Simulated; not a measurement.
Timings for AlN2: PBE, CCSD(T) and more

AlN2 has 3 atoms, and is taken here with a charge of +1 and with spin multiplicity 5, which need not be its ground state. A run at the CCSD(T)/def2-QZVPP level (184 basis functions) took 15 s, on 4 threads of an Arm Neoverse V2. Every run below took under five minutes.

Neighbour distances: Al–N 1.80 Å. Single points, computed with an electronic-structure code. Settings: unrestricted.

Method    Basis                       Energy (hartree)  Correlation energy (hartree)  Wall time  Hardware                                            Notes
LDA       cc-pVDZ (46 functions)      −349.39452        –                             0.63 s     1 thread, Intel Xeon 6975P-C (Granite Rapids)
PBE       cc-pVDZ (46 functions)      −351.10880        –                             1.1 s      1 thread, Intel Xeon 6975P-C (Granite Rapids)
B97M-V    cc-pVDZ (46 functions)      −351.30151        –                             6.0 s      1 thread, Intel Xeon 6975P-C (Granite Rapids)
r²SCAN    cc-pVDZ (46 functions)      −351.29225        –                             3.3 s      1 thread, Intel Xeon 6975P-C (Granite Rapids)       also forces
HF        cc-pVDZ (46 functions)      −350.39787        –                             0.39 s     1 thread, Intel Xeon 6975P-C (Granite Rapids)
B3LYP     cc-pVDZ (46 functions)      −351.39499        –                             0.81 s     1 thread, Intel Xeon 6975P-C (Granite Rapids)
PBE0      cc-pVDZ (46 functions)      −351.13802        –                             0.94 s     1 thread, Intel Xeon 6975P-C (Granite Rapids)       also forces
ωB97M-V   cc-pVDZ (46 functions)      −351.33722        –                             2.9 s      1 thread, Intel Xeon 6975P-C (Granite Rapids)       also forces
B2PLYP    cc-pVDZ (46 functions)      −351.16440        –                             0.99 s     1 thread, Intel Xeon 6975P-C (Granite Rapids)       7 frozen orbitals
RPA@PBE   cc-pVDZ (46 functions)      −350.80920        −0.44056                      1.8 s      1 thread, Intel Xeon 6975P-C (Granite Rapids)       7 frozen orbitals
CCSD(T)   cc-pVDZ (46 functions)      −350.66835        −0.27048                      3.7 s      1 thread, Intel Xeon 6975P-C (Granite Rapids)       7 frozen orbitals; also forces
CCSD(T)   def2-TZVPP (104 functions)  −350.78038        −0.33617                      21 s       1 × NVIDIA H100 + 2 threads, AMD EPYC 7R13 (Zen 3)  7 frozen orbitals
CCSD(T)   def2-QZVPP (184 functions)  −350.81390        −0.35864                      15 s       4 threads, Arm Neoverse V2                          7 frozen orbitals
CCSDT(Q)  cc-pVDZ (46 functions)      −350.67095        −0.27308                      22 s       1 thread, Intel Xeon 6975P-C (Granite Rapids)       7 frozen orbitals
CCSDTQ    STO-3G (19 functions)       −346.33241        −0.07606                      1.9 min    1 thread, Intel Xeon 6975P-C (Granite Rapids)       7 frozen orbitals; also forces

No ratio to PBE/cc-pVDZ is drawn for the higher levels, because of different hardware or settings or searches for a lower state. CCSDT(Q)/cc-pVDZ lies 2.60 millihartree below CCSD(T)/cc-pVDZ.

The CCSD(T)/def2-QZVPP run was launched with:
    dft run in.yaml --threads 4 --pin off --events-out ev --progress --plain --max-ram 9574MiB

Each time is the wall time of a single run on a shared host, where other jobs can slow it. Other jobs may have used the GPU too. The times of the program are those of a development build of December 2026. Unless noted, its times include a search for a lower state from other starts. The results hold for the settings shown, and need not be converged.
